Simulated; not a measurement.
# How long does r²SCAN take for In2H4O2F2?

In2H4O2F2 has 10 atoms, and is taken here as neutral and with spin multiplicity 1. A run at the r²SCAN-D4/def2-SVP level (128 basis functions) took 2.9 s, on 2 threads of an Arm Neoverse V2. Every run below took under ten seconds.

Neighbour distances: In–F 2.01 to 2.41 Å, In–O 2.11 to 2.35 Å, In–H 1.64 Å, O–H 0.96 to 0.97 Å. Single points, computed with an electronic-structure code. Each one ran with 2 threads of an Arm Neoverse V2.
- r²SCAN-D4 (def2-SVP, 128 functions; no search from other starts; core potential): 2.9 s; energy −732.66991 hartree, HOMO–LUMO gap 4.56 eV
- HF (STO-3G, 78 functions): 1.3 s; energy −11711.87683 hartree

No cost ratio is given, since the runs differ in settings.

The r²SCAN-D4/def2-SVP run was launched with `dft run input.yaml --threads 2 --pin off --max-ram 6090MiB --events-out events.jsonl --progress --plain --runs-dir runs`.

Times are wall-clock times, each measured once on a host shared with other jobs, which makes it rough. The program was a development build of December 2026, and later builds may differ in speed. Unless noted, its times include a search for a lower state from other starts. The results hold for the settings shown, and need not be converged.
